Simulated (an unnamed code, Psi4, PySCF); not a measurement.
C4H8 at 14 levels of theory: results, times and hardware

C4H8 has 12 atoms, and is taken here with a charge of +1 and with spin multiplicity 2. A run at the CCSD(T)/cc-pVDZ level (96 basis functions) took 1.9 min in the unnamed code, on 1 thread of an Arm Neoverse V2.

Neighbour distances: C–C 1.33 to 1.49 Å, C–H 1.09 Å. Single points, run with the unnamed code. Settings: cc-pVDZ (96 functions); unrestricted. Each one ran with 1 thread of an Arm Neoverse V2.

Method   Energy (hartree)  Correlation energy (hartree)  Wall time  Notes
PBE      −156.66782        –                             11 s
SVWN5    −155.37832        –                             5.7 s
r²SCAN   −156.79629        –                             20 s
HF       −155.83437        –                             3.9 s
B3LYP    −156.89877        –                             13 s
PBE0     −156.69936        –                             13 s
ωB97M-V  −156.79175        –                             1.7 min
B2PLYP   −156.70124        –                             16 s       4 frozen orbitals
MP2      −156.34238        −0.50801                      4.5 s      4 frozen orbitals
RPA@PBE  −156.69207        −0.90038                      20 s       4 frozen orbitals
CCSD(T)  −156.41994        −0.58557                      1.9 min    4 frozen orbitals

No ratio to PBE is drawn for the higher levels, because of different settings or searches for a lower state. MP2 gives 87 % of the correlation energy of CCSD(T).

Neighbour distances: C–C 1.33 to 1.49 Å, C–H 1.09 Å. Single points, computed with Psi4 1.11. Settings: 6-31G* (72 functions); unrestricted.

Method      Energy (hartree)  Correlation energy (hartree)  Notes
PBE         −156.65946        –
r²SCAN      −156.78050        –                             also forces
HF          −155.81877        –
B3LYP       −156.89295        –                             also forces
DSD-PBEP86  −156.49015        –                             4 frozen orbitals; density fitting for correlation
MP2         −156.28561        −0.46684                      4 frozen orbitals
MP3         −156.33155        −0.51278                      4 frozen orbitals
CCSD        −156.34189        −0.52312                      4 frozen orbitals

MP2 gives 89 % of the correlation energy of CCSD.

Another geometry was used too. Neighbour distances: C–C 1.32 to 1.50 Å, C–H 1.08 to 1.09 Å. Single points, computed with PySCF 2.14.0. Settings: 6-31G* (72 functions); unrestricted.

Method   Energy (hartree)  Correlation energy (hartree)  Notes
PBE      −156.65416        –
r²SCAN   −156.77657        –
PBE0     −156.68487        –
B2PLYP   −156.67532        –                             4 frozen orbitals
CCSD(T)  −156.35375        −0.53680                      4 frozen orbitals

The CCSD(T)/cc-pVDZ run was launched with:
    dft run input.yaml --threads 1 --pin off --max-ram 3480MiB --events-out events.jsonl --progress --plain --runs-dir runs

Times are wall-clock times, each measured once on a host shared with other jobs, which makes it rough. The unnamed code was a development build of December 2026, and later builds may differ in speed. Unless noted, its times include a search for a lower state from other starts. The results hold for the settings shown, and need not be converged.
